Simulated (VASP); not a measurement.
# What r²SCAN and HSE06 cost for AcS2

The system is a crystal of composition AcS2. A run at the HSE06 level (3 atoms, 6×6×4 k mesh) took 51 min in VASP, with 1 MPI rank on an Intel Xeon.

Cell: 3 atoms, space group P-3m1, edges of 4.630, 4.630 and 5.471 Å, angles of 90°, 90° and 120°, 33.86 Å³ per atom. Single points with forces and stress, run with VASP 6.6.1. Settings: no spin polarisation.

| Method | Basis | k mesh | Gap (eV) | Pressure (GPa) | Largest force (eV/Å) | Wall time | Hardware | Notes |
| --- | --- | --- | --- | --- | --- | --- | --- | --- |
| r²SCAN | PAW (Ac, S), 800 eV | 8×8×6 | none | −1.0 | 0.048 | 11 min | 1 MPI rank, AMD EPYC (Zen 5) |  |
| HSE06 | PAW (Ac, S), 400 eV | 6×6×4 | none | −1.3 | 0.060 | 51 min | 1 MPI rank, Intel Xeon | also fields on a grid |

No ratio is drawn from the two times, since the runs differ in hardware and settings. The times of r²SCAN and HSE06 include a first step with PBE, which took 2.2 min and 20 s.

Each step of the HSE06 run was launched with `mpirun -np 1 vasp_std > vasp.out`.

Each time is the wall time of a single run on a shared host, where other jobs can slow it. The results hold for the settings shown, and need not be converged.
